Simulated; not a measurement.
# C3H8GeN2Si: results and run times by method

C3H8GeN2Si (SMILES C#[C][GeH]1[CH2]N[SiH2][NH]1) has 15 atoms, and is taken here as neutral and with spin multiplicity 1. A run at the CCSD(T)/def2-SVP level (160 basis functions) needed 49 s, on 4 threads of an Arm Neoverse V1. Every run below took under a minute.

Neighbour distances include: Ge–N 1.85 Å, Ge–C 1.92 to 1.98 Å, Si–N 1.74 Å, C–N 1.46 Å. Single points, run with an electronic-structure code. Each one ran with 4 threads of an Arm Neoverse V1.

| Method | Basis | Energy (hartree) | Correlation energy (hartree) | Wall time | Notes |
| --- | --- | --- | --- | --- | --- |
| MP2 | def2-TZVPP (357 functions) | −2592.82440 | −1.25883 | 12 s | 19 frozen orbitals |
| CCSD(T) | def2-SVP (160 functions) | −2592.05737 | −1.12734 | 49 s | 19 frozen orbitals |

No cost ratio is given, since the runs differ in settings.

Another geometry was used too. Neighbour distances include: Ge–N 1.81 Å, Ge–C 1.91 to 1.99 Å, Si–N 1.71 to 1.73 Å, C–N 1.44 Å. Single point, computed with an electronic-structure code. Settings: def2-SVP (160 functions); no search from other starts. r²SCAN-D4 took 2.5 s on 4 threads of an Arm Neoverse V1. Result: energy −2594.42430 hartree.

The CCSD(T)/def2-SVP run was launched with `dft run input.yaml --threads 4 --pin off --max-ram 7830MiB --events-out events.jsonl --progress --plain --runs-dir runs`.

Times are wall-clock times, each measured once on a host shared with other jobs, which makes it rough. The times of the program are those of a development build of December 2026. Unless noted, its times include a search for a lower state from other starts. Results belong to these settings; their convergence is not shown here.
